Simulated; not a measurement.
# NbHOF4: results and run times by method

NbHOF4 has 7 atoms, and is taken here with a charge of −1 and with spin multiplicity 2. A run at the PBE0/def2-TZVPD level (249 basis functions) needed 15 s, on 2 threads of an Arm Neoverse V1. Every run below took under five minutes.

Neighbour distances: Nb–F 1.85 to 1.88 Å, Nb–O 1.84 Å, O–H 0.96 Å. Single point, computed with an electronic-structure code. Settings: def2-TZVPD (249 functions); unrestricted; no search from other starts; core potential. PBE0 took 15 s on 2 threads of an Arm Neoverse V1. Result: energy −532.26476 hartree.

Another geometry was used too. Neighbour distances: Nb–F 1.77 to 1.80 Å, Nb–O 1.78 Å, O–H 0.92 Å. The geometry need not be a minimum. Single point, run with an electronic-structure code. Settings: def2-TZVP (201 functions); restricted open-shell; core potential. r²SCAN-D3(BJ)-ATM took 2.5 min on 4 threads of an Arm Neoverse V2. Result: energy −532.49297 hartree.

The PBE0/def2-TZVPD run was launched with `dft run input.yaml --threads 2 --pin off --max-ram 5220MiB --events-out events.jsonl --progress --plain --runs-dir runs`.

Times are wall-clock times, each measured once on a host shared with other jobs, which makes it rough. The times of the program are those of a development build of December 2026. Unless noted, its times include a search for a lower state from other starts. Results belong to these settings; their convergence is not shown here.
